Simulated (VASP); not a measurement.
# The cost of calculations on Zn

The system is a slab of composition Zn. A run at the r²SCAN-D4 level (1 atom, 15×15×1 k mesh) needed 77 s in VASP, with 1 MPI rank on an Intel Xeon. Every run below took under five minutes.

Cell: 1 atom, edges of 2.555, 2.555 and 16.000 Å, angles of 90°, 90° and 120°. Single points with fields on a grid, run with VASP 6.6.1. Settings: a 15×15×1 k mesh; no spin polarisation. Each one ran with 1 MPI rank on an Intel Xeon.

| Method | Basis | Gap (eV) | Wall time |
| --- | --- | --- | --- |
| PBE | PAW (Zn), 400 eV | none | 18 s |
| r²SCAN-D4 | PAW (Zn), 440 eV | none | 77 s |

No ratio is drawn from the two times, since the runs differ in settings. The time of r²SCAN-D4 includes a first step with PBE, which took 15 s.

Each step of the r²SCAN-D4 run was launched with `mpirun -np 1 vasp_std > vasp.out`.

Each time is the wall time of a single run on a host shared with other jobs, which makes it rough. The results hold for the settings shown, and need not be converged.
